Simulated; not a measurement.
# What PBEsol and r²SCAN cost for KI

The system is a crystal of composition KI. A relaxation of cell and atoms at the r²SCAN+rVV10 level (4 atoms, 6×6×6 k mesh) needed 4.8 min, on 2 threads of an AMD EPYC 7R13 (Zen 3). Every run below took under five minutes.

Starting cell: 4 atoms, space group I4/mmm, edges of 10.197 Å, angles of 152.3°, 152.3° and 39.5°, 57.10 Å³ per atom. Relaxation of cell and atoms, computed with an electronic-structure code. Further output: fields on a grid. Settings: plane waves to 500 eV with PAW; a 6×6×6 k mesh; no spin polarisation. r²SCAN+rVV10 took 4.8 min on 2 threads of an AMD EPYC 7R13 (Zen 3). Result: relaxed volume 50.32 Å³/atom, gap 4.14 eV.

Starting cell: 16 atoms, space group P1, edges of 10.318, 20.577 and 20.743 Å, angles of 153°, 153° and 38.8°, 56.47 Å³ per atom. Relaxation of cell and atoms, run with an electronic-structure code. Settings: plane waves to 420 eV with PAW; a 4×4×4 k mesh; no spin polarisation. PBEsol took 3.7 min on one NVIDIA H100 GPU and 2 threads of an AMD EPYC 7R13 (Zen 3). Result: relaxed volume 63.05 Å³/atom, gap 3.93 eV.

The r²SCAN+rVV10 run was launched with `dft run input.yaml --threads 2 --pin off --max-ram 29491MiB --backend cpu --events-out ev --progress --plain --runs-dir out`.

Each time is the wall time of a single run on a host shared with other jobs, which makes it rough. Other jobs may have used the GPU too. The times of the program are those of a development build of December 2026. Gaps are read on the k mesh, which can miss the band edges. The results hold for the settings shown, and need not be converged.
